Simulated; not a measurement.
# Timings for BSiH3F2: PBE, CCSD(T) and more

BSiH3F2 has 7 atoms, and is taken here as neutral and with spin multiplicity 1. A run at the CCSD(T)/def2-TZVPP level (177 basis functions) finished in 34 s, on 2 threads of an Arm Neoverse V2.

Neighbour distances include: Si–F 1.59 Å, B–Si 1.91 Å, B–F 1.34 Å, Si–H 1.48 to 1.70 Å. Single points, computed with an electronic-structure code. Settings: def2-TZVPP (177 functions). Hardware for each run: 2 threads of an Arm Neoverse V2.
- PBE-D4: 1.4 s; energy −515.62106 hartree
- r²SCAN-D4: 2.9 s; energy −515.87567 hartree
- B3LYP-D4: 1.9 s; energy −516.03548 hartree
- PBE0-D4: 1.8 s; energy −515.65202 hartree, HOMO–LUMO gap 6.26 eV
- ωB97M-V: 6.0 s; energy −515.91159 hartree
- CCSD(T) (8 frozen orbitals): 34 s; energy −515.18329 hartree, correlation energy −0.78235 hartree

At the same numerical settings on the same kind of machine, r²SCAN-D4 took about 2.0 times as long as PBE-D4, ωB97M-V about 4.3 times and CCSD(T) about 24 times.

The CCSD(T) run was launched with `dft run in.yaml --threads 2 --pin off --events-out ev --progress --plain --max-ram 4352MiB`.

Each time is the wall time of a single run on a shared host, where other jobs can slow it. The times of the program are those of a development build of December 2026. Unless noted, its times include a search for a lower state from other starts. The results hold for the settings shown, and need not be converged.
